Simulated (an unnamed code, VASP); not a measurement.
# Timings for In3GaAs4: PBE, HSE06 and more

The system is a crystal of composition In3GaAs4. A run at the HSE06 level (8 atoms, 4×2×2 k mesh) finished in 2.8 min in the unnamed code, on 4 threads of an Arm Neoverse V2.

Cell: 8 atoms, space group Amm2, edges of 4.244, 7.353 and 7.353 Å, angles of 70.5°, 90° and 90°, 27.03 Å³ per atom. Single points with forces, stress and bands on a path, computed with the unnamed code. Settings: no spin polarisation. Each run used 4 threads of an Arm Neoverse V2.

| Method | Basis | k mesh | Gap (eV) | Pressure (GPa) | Largest force (eV/Å) | Wall time | Notes |
| --- | --- | --- | --- | --- | --- | --- | --- |
| PBE | PAW, 420 eV | 6×4×4 | none | 2.2 | 0.042 | 37 s | also fields on a grid |
| r²SCAN | PAW, 500 eV | 6×4×4 | 0.05 | 0.0 | 0.001 | 31 s | also fields on a grid |
| HSE06 | PAW, 420 eV | 4×2×2 | 0.38 | 0.0 | 0.069 | 2.8 min |  |

No ratio to PBE is drawn for r²SCAN or HSE06, since the runs differ in settings.

The cell is the same as above. Single points with forces and stress, computed with VASP 6.6.1. Settings: plane waves to 520 eV with PAW (As, Ga_d, In_d); no spin polarisation.

| Method | k mesh | Gap (eV) | Pressure (GPa) | Largest force (eV/Å) | Hardware | Notes |
| --- | --- | --- | --- | --- | --- | --- |
| PBE | 6×4×4 | 0.05 | 2.3 | 0.043 | 1 MPI rank, Intel Xeon Platinum 8259CL (Cascade Lake) |  |
| r²SCAN | 6×4×4 | 0.04 | 0.0 | 0.004 | 1 MPI rank, Intel Xeon 6975P-C (Granite Rapids) | also fields on a grid |
| HSE06 | 4×2×2 | 0.37 | −0.2 | 0.073 | 1 MPI rank, AMD EPYC (Zen 5) | PRECFOCK = Fast; also fields on a grid |

Starting cell: 8 atoms, space group Amm2, edges of 4.299, 7.449 and 7.449 Å, angles of 70.5°, 90° and 90°, 28.11 Å³ per atom. Relaxation of cell and atoms, run with the unnamed code. Settings: plane waves to 500 eV with PAW; a 6×4×4 k mesh; no spin polarisation. r²SCAN took 2.1 min on 4 threads of an Arm Neoverse V2. Result: relaxed volume 27.03 Å³/atom, gap 0.05 eV.

The HSE06 (unnamed code) run was launched with `dft run input.yaml --threads 4 --pin off --max-ram 6451MiB --backend cpu --events-out ev --progress --plain --runs-dir out`.

Each time is the wall time of a single run on a shared host, where other jobs can slow it. The unnamed code was a development build of December 2026, and later builds may differ in speed. Gaps are read on the k mesh, which can miss the band edges. The results hold for the settings shown, and need not be converged.
